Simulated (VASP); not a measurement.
# Timings for YbO: PBE, r²SCAN and more

The system is a crystal of composition YbO. A run at the r²SCAN level (2 atoms, 12×12×12 k mesh) needed 8.2 min in VASP, with 1 MPI rank on an Intel Xeon. Every run below took under ten minutes.

Cell: 2 atoms, space group F-43m, edges of 3.694 Å, angles of 60°, 17.82 Å³ per atom. Single points, run with VASP 6.6.1. Settings: a 12×12×12 k mesh; no spin polarisation.

| Method | Basis | Gap (eV) | Pressure (GPa) | Wall time | Hardware | Notes |
| --- | --- | --- | --- | --- | --- | --- |
| PBE | PAW (O, Yb), 600 eV | 0.20 | 0.2 | 66 s | 1 MPI rank, Intel Xeon (Emerald Rapids) |  |
| PBEsol | PAW (O, Yb), 600 eV | 0.17 | −4.7 | 93 s | 1 MPI rank, Intel Xeon (Emerald Rapids) |  |
| r²SCAN | PAW (O, Yb), 800 eV | 0.33 | −2.4 | 8.2 min | 1 MPI rank, Intel Xeon | also fields on a grid |

No ratio to PBE is drawn for r²SCAN, since the runs differ in hardware and settings. The time of r²SCAN includes a first step with PBE, which took 2.0 min.

Each step of the r²SCAN run was launched with `mpirun -np 1 vasp_std > vasp.out`.

Times are wall-clock times, each measured once on a host shared with other jobs, which makes it rough. Gaps are read on the k mesh, which can miss the band edges. Results belong to these settings; their convergence is not shown here.
